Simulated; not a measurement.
# How long does CCSD(T) take for Be2I2?

Be2I2 has 4 atoms, and is taken here with a charge of +1 and with spin multiplicity 4, which need not be its ground state. A run at the CCSD(T)/def2-TZVPP level (138 basis functions) finished in 4.3 min, on 4 threads of an Arm Neoverse N1, building on an earlier run. Every run below took under five minutes.

Neighbour distances: Be–I 2.27 to 2.53 Å, Be–Be 2.34 Å. Single points, run with an electronic-structure code. Settings: unrestricted; no search from other starts; core potential; started from an earlier run. Each one ran with 4 threads of an Arm Neoverse N1.

| Method | Basis | Energy (hartree) | Correlation energy (hartree) | Wall time | Notes |
| --- | --- | --- | --- | --- | --- |
| PBE-D4 | def2-TZVP (138 functions) | −624.50097 | – | 3.7 s |  |
| r²SCAN-D4 | def2-TZVP (138 functions) | −624.80070 | – | 9.0 s |  |
| HF | def2-TZVP (138 functions) | −622.31852 | – | 5.5 s |  |
| LC-ωPBE | def2-TZVP (138 functions) | −624.59791 | – | 9.5 s |  |
| PBE0-D4 | def2-TZVP (138 functions) | −624.55883 | – | 6.0 s |  |
| ωB97M-V | def2-TZVP (138 functions) | −624.51029 | – | 40 s |  |
| MP2 | def2-TZVP (138 functions) | −623.38479 | −1.06625 | 4.0 s | 8 frozen orbitals |
| RPA@PBE | def2-TZVP (138 functions) | −623.71497 | −1.43917 | 7.5 s | 8 frozen orbitals |
| CCSD(T) | def2-TZVPP (138 functions) | −623.36849 | −1.04995 | 4.3 min | 8 frozen orbitals |

No ratio to PBE-D4/def2-TZVP is drawn for the higher levels, because of different settings or a start from an earlier run.

The CCSD(T)/def2-TZVPP run was launched with `dft run in.yaml --threads 4 --pin off --events-out ev --progress --plain --max-ram 3916MiB`.

Each time is the wall time of a single run on a host shared with other jobs, which makes it rough. The times of the program are those of a development build of December 2026. The results hold for the settings shown, and need not be converged.
